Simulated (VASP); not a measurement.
# ReAu2O4: results and run times by method

The system is a crystal of composition ReAu2O4. A run at the r²SCAN level (7 atoms, 6×6×6 k mesh) needed 17 min in VASP, with 1 MPI rank on an Intel Xeon.

Cell: 7 atoms, space group P4/mmm, edges of 5.437, 5.437 and 5.377 Å, angles of 90°, 22.71 Å³ per atom. Single points with forces and stress, computed with VASP 6.6.1. Settings: a 6×6×6 k mesh; no spin polarisation.

| Method | Basis | Gap (eV) | Pressure (GPa) | Largest force (eV/Å) | Wall time | Hardware | Notes |
| --- | --- | --- | --- | --- | --- | --- | --- |
| PBE | PAW (Au, O, Re), 600 eV | none | 1.1 | 0.504 | 4.6 min | 1 MPI rank, AMD EPYC (Zen 5) |  |
| r²SCAN | PAW (Au, O, Re), 660 eV | none | −1.8 | 0.144 | 17 min | 1 MPI rank, Intel Xeon | also fields on a grid |

No ratio is drawn from the two times, since the runs differ in hardware and settings. The time of r²SCAN includes a first step with PBE, which took 5.8 min.

Each step of the r²SCAN run was launched with `mpirun -np 1 vasp_std > vasp.out`.

Each time is the wall time of a single run on a host shared with other jobs, which makes it rough. Results belong to these settings; their convergence is not shown here.
